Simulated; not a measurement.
# How long does CCSD(T) take for C3H10HfO?

C3H10HfO (SMILES [CH3][Hf]([CH3])([CH3])[OH]) has 15 atoms, and is taken here as neutral and with spin multiplicity 1. A run at the CCSD(T)/def2-SVP level (138 basis functions) finished in 35 s, on 4 threads of an Arm Neoverse V1. Every run below took under a minute.

Neighbour distances: Hf–O 1.91 Å, Hf–C 2.23 Å, O–H 0.95 Å, C–H 1.10 Å. Single points, run with an electronic-structure code. Settings: core potential. Each one ran with 4 threads of an Arm Neoverse V1.

| Method | Basis | Energy (hartree) | Correlation energy (hartree) | HOMO–LUMO gap (eV) | Dipole (D) | Wall time | Notes |
| --- | --- | --- | --- | --- | --- | --- | --- |
| LDA | def2-TZVPP (320 functions) | −241.90715 | – | 4.65 | – | 2.4 s |  |
| BLYP-D4 | def2-TZVPP (320 functions) | −243.64208 | – | 4.77 | – | 4.3 s |  |
| B97M-V | def2-TZVPP (320 functions) | −243.72326 | – | 5.43 | – | 19 s |  |
| r²SCAN-D4 | def2-TZVPP (320 functions) | −243.64503 | – | 5.37 | 1.39 | 10 s | also forces |
| HSE06-D4 | def2-TZVPP (320 functions) | −243.47876 | – | 6.29 | – | 6.5 s |  |
| PBE0-D4 | def2-TZVPP (320 functions) | −243.49204 | – | 7.07 | – | 5.5 s |  |
| r²SCANh-D4 | def2-TZVPP (320 functions) | −243.61804 | – | 6.20 | – | 10 s |  |
| B2PLYP | def2-TZVPP (320 functions) | −243.45996 | – | – | – | 12 s | 4 frozen orbitals |
| MP2 | def2-TZVPP (320 functions) | −243.03516 | −1.11544 | – | – | 7.0 s | 4 frozen orbitals |
| RPA@PBE | def2-TZVPP (320 functions) | −243.65654 | −1.80213 | – | – | 15 s | 4 frozen orbitals |
| CCSD(T) | def2-SVP (138 functions) | −242.61226 | −0.94137 | – | – | 35 s | 4 frozen orbitals |

On like hardware and at like settings, B2PLYP/def2-TZVPP took about 5.0 times as long as LDA/def2-TZVPP, MP2/def2-TZVPP about 2.9 times and RPA@PBE/def2-TZVPP about 6.2 times. No ratio to LDA/def2-TZVPP is drawn for r²SCAN-D4/def2-TZVPP or CCSD(T)/def2-SVP, since the runs differ in settings.

The CCSD(T)/def2-SVP run was launched with `dft run in.yaml --threads 4 --pin off --events-out ev --progress --plain --max-ram 11315MiB`.

Each time is the wall time of a single run on a shared host, where other jobs can slow it. The program was a development build of December 2026, and later builds may differ in speed. Unless noted, its times include a search for a lower state from other starts. Results belong to these settings; their convergence is not shown here.
